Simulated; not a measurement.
# AlH3TeS at 6 levels of theory: results, times and hardware

AlH3TeS (SMILES [SH][AlH][TeH]) has 6 atoms, and is taken here as neutral and with spin multiplicity 1. A run at the CCSD(T)/def2-TZVPP level (176 basis functions) finished in 58 s, on 2 threads of an Arm Neoverse V1.

Neighbour distances include: Al–Te 2.52 Å, Al–S 2.18 Å, Te–H 1.66 Å, S–H 1.34 Å. Single points, computed with an electronic-structure code. Settings: def2-TZVPP (176 functions); core potential. Each one ran with 2 threads of an Arm Neoverse V1.
- PBE-D4: 2.0 s; energy −910.22923 hartree
- r²SCAN-D4: 4.9 s; energy −910.59669 hartree
- B3LYP-D4: 2.9 s; energy −910.68587 hartree
- PBE0-D4: 3.2 s; energy −910.30568 hartree, HOMO–LUMO gap 5.56 eV
- ωB97M-V: 11 s; energy −910.46992 hartree
- CCSD(T) (14 frozen orbitals): 58 s; energy −909.05378 hartree, correlation energy −0.75392 hartree

With matching settings and hardware, r²SCAN-D4 took about 2.5 times as long as PBE-D4, ωB97M-V about 5.4 times and CCSD(T) about 30 times.

The CCSD(T) run was launched with `dft run in.yaml --threads 2 --pin off --events-out ev --progress --plain --max-ram 4352MiB`.

Times are wall-clock times, each measured once on a shared host, where other jobs can slow it. The times of the program are those of a development build of December 2026. Unless noted, its times include a search for a lower state from other starts. The results hold for the settings shown, and need not be converged.
